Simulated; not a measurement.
# C3H6O4Si at 2 levels of theory: results, times and hardware

C3H6O4Si (SMILES COC1O[SiH2]OC1=O) has 14 atoms, and is taken here as neutral and with spin multiplicity 1. A run at the r²SCAN-D4/def2-SVP level (146 basis functions) took 1.7 s, on 4 threads of an Arm Neoverse V2. Every run below took under ten seconds.

Neighbour distances include: Si–O 1.63 to 1.66 Å, C–O 1.19 to 1.42 Å, C–C 1.55 Å, Si–H 1.45 Å. Single points, computed with an electronic-structure code. Each run used 4 threads of an Arm Neoverse V2.
- r²SCAN-D4 (def2-SVP, 146 functions; no search from other starts): 1.7 s; energy −707.72773 hartree
- HF (STO-3G, 50 functions): 0.18 s; energy −696.73224 hartree

No ratio is drawn from the two times, since the runs differ in settings.

The r²SCAN-D4/def2-SVP run was launched with `dft run input.yaml --threads 4 --pin off --max-ram 7830MiB --events-out events.jsonl --progress --plain --runs-dir runs`.

Times are wall-clock times, each measured once on a shared host, where other jobs can slow it. The program was a development build of December 2026, and later builds may differ in speed. Unless noted, its times include a search for a lower state from other starts. Results belong to these settings; their convergence is not shown here.
